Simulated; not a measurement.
# How long does CCSD(T) take for B4NH5?

B4NH5 has 10 atoms, and is taken here as neutral and with spin multiplicity 1. A run at the CCSD(T)/def2-TZVP level (185 basis functions) needed 47 s, on 2 threads of an Arm Neoverse V2, building on an earlier run.

Neighbour distances: B–N 1.54 to 1.70 Å, B–B 1.61 to 1.80 Å, N–H 1.02 Å, B–H 1.19 to 1.20 Å. Single points, run with an electronic-structure code. Settings: def2-TZVP (185 functions); no search from other starts; started from an earlier run.

| Method | Energy (hartree) | Correlation energy (hartree) | HOMO–LUMO gap (eV) | Wall time | Hardware | Notes |
| --- | --- | --- | --- | --- | --- | --- |
| PBE-D4 | −156.92733 | – | 3.97 | 1.4 s | 4 threads, Arm Neoverse V1 |  |
| r²SCAN-D4 | −157.05537 | – | 4.28 | 4.6 s | 2 threads, Arm Neoverse V2 |  |
| HF | −156.03937 | – | 10.98 | 0.70 s | 4 threads, Arm Neoverse V1 |  |
| BHLYP-D4 | −157.05582 | – | 7.65 | 1.8 s | 4 threads, Arm Neoverse V1 |  |
| PBE0-D4 | −156.95113 | – | 5.84 | 1.7 s | 4 threads, Arm Neoverse V1 |  |
| ωB97X-V | −157.10847 | – | 10.14 | 4.9 s | 4 threads, Arm Neoverse V1 |  |
| B2PLYP | −156.98728 | – | – | 2.9 s | 4 threads, Arm Neoverse V1 | 5 frozen orbitals |
| MP2 | −156.68224 | −0.64286 | – | 1.4 s | 4 threads, Arm Neoverse V1 | 5 frozen orbitals |
| RPA@PBE | −157.05798 | −1.05692 | – | 3.1 s | 4 threads, Arm Neoverse V1 | 5 frozen orbitals |
| CCSD(T) | −156.74356 | −0.70419 | – | 47 s | 2 threads, Arm Neoverse V2 | 5 frozen orbitals |

No ratio to PBE-D4 is drawn for the higher levels, because of different hardware or a start from an earlier run. MP2 gives 91 % of the correlation energy of CCSD(T).

The CCSD(T) run was launched with `dft run in.yaml --threads 2 --pin off --events-out ev --progress --plain --max-ram 4352MiB`.

Times are wall-clock times, each measured once on a shared host, where other jobs can slow it. The times of the program are those of a development build of December 2026. The results hold for the settings shown, and need not be converged.
